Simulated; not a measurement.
# Timings for B2SiH: PBE, CCSD(T) and more

B2SiH has 4 atoms, and is taken here as neutral and with spin multiplicity 6, which need not be its ground state. A run at the CCSD(T)/def2-QZVPP level (214 basis functions) needed 44 s, on 4 threads of an Arm Neoverse V2. Every run below took under a minute.

Neighbour distances: B–Si 1.95 to 2.00 Å, B–B 1.73 Å, B–H 1.19 Å. Single points, run with an electronic-structure code.

| Method | Basis | Energy (hartree) | Correlation energy (hartree) | Wall time | Hardware | Notes |
| --- | --- | --- | --- | --- | --- | --- |
| LDA | cc-pVDZ (51 functions) | −337.71251 | – | 2.5 s | 1 thread, Arm Neoverse V2 | unrestricted |
| PBE | cc-pVDZ (51 functions) | −339.22686 | – | 3.8 s | 1 thread, Arm Neoverse V2 | unrestricted |
| r²SCAN | cc-pVDZ (51 functions) | −339.40400 | – | 6.0 s | 1 thread, Arm Neoverse V2 | unrestricted |
| HF | cc-pVDZ (51 functions) | −338.60031 | – | 1.1 s | 1 thread, Arm Neoverse V2 | unrestricted |
| B3LYP | cc-pVDZ (51 functions) | −339.46825 | – | 2.2 s | 1 thread, Arm Neoverse V2 | unrestricted |
| PBE0 | cc-pVDZ (51 functions) | −339.26563 | – | 2.5 s | 1 thread, Arm Neoverse V2 | unrestricted |
| ωB97M-V | cc-pVDZ (51 functions) | −339.39452 | – | 11 s | 1 thread, Arm Neoverse V2 | unrestricted |
| B2PLYP | cc-pVDZ (51 functions) | −339.25690 | – | 2.9 s | 1 thread, Arm Neoverse V2 | 7 frozen orbitals; unrestricted |
| MP2 | cc-pVDZ (51 functions) | −338.77292 | −0.17261 | 1.6 s | 1 thread, Arm Neoverse V2 | 7 frozen orbitals; unrestricted; also forces |
| RPA@PBE | cc-pVDZ (51 functions) | −338.94190 | −0.36330 | 5.5 s | 1 thread, Arm Neoverse V2 | 7 frozen orbitals; unrestricted |
| SC-NEVPT2(11,11) | cc-pVDZ (51 functions) | −338.77775 | – | 8.0 s | 1 thread, Arm Neoverse V2 | frozen core; restricted open-shell |
| CCSD(T) | cc-pVDZ (51 functions) | −338.82118 | −0.22087 | 6.5 s | 1 thread, Arm Neoverse V2 | 7 frozen orbitals; unrestricted |
| CCSD(T) | def2-TZVPP (118 functions) | −338.88009 | −0.26140 | 11 s | 1 × NVIDIA H100 + 2 threads, AMD EPYC 7R13 (Zen 3) | 7 frozen orbitals; unrestricted |
| CCSD(T) | def2-QZVPP (214 functions) | −338.90258 | −0.27350 | 44 s | 4 threads, Arm Neoverse V2 | 7 frozen orbitals; unrestricted |
| CCSDT(Q) | cc-pVDZ (51 functions) | −338.82395 | −0.22364 | 42 s | 1 thread, Arm Neoverse V2 | 7 frozen orbitals; unrestricted |

No ratio to PBE/cc-pVDZ is drawn for the higher levels, because of different hardware or settings or searches for a lower state. CCSDT(Q)/cc-pVDZ lies 2.77 millihartree below CCSD(T)/cc-pVDZ.

The CCSD(T)/def2-QZVPP run was launched with `dft run in.yaml --threads 4 --pin off --events-out ev --progress --plain --max-ram 9574MiB`.

Times are wall-clock times, each measured once on a host shared with other jobs, which makes it rough. Other jobs may have used the GPU too. The program was a development build of December 2026, and later builds may differ in speed. Unless noted, its times include a search for a lower state from other starts. Results belong to these settings; their convergence is not shown here.
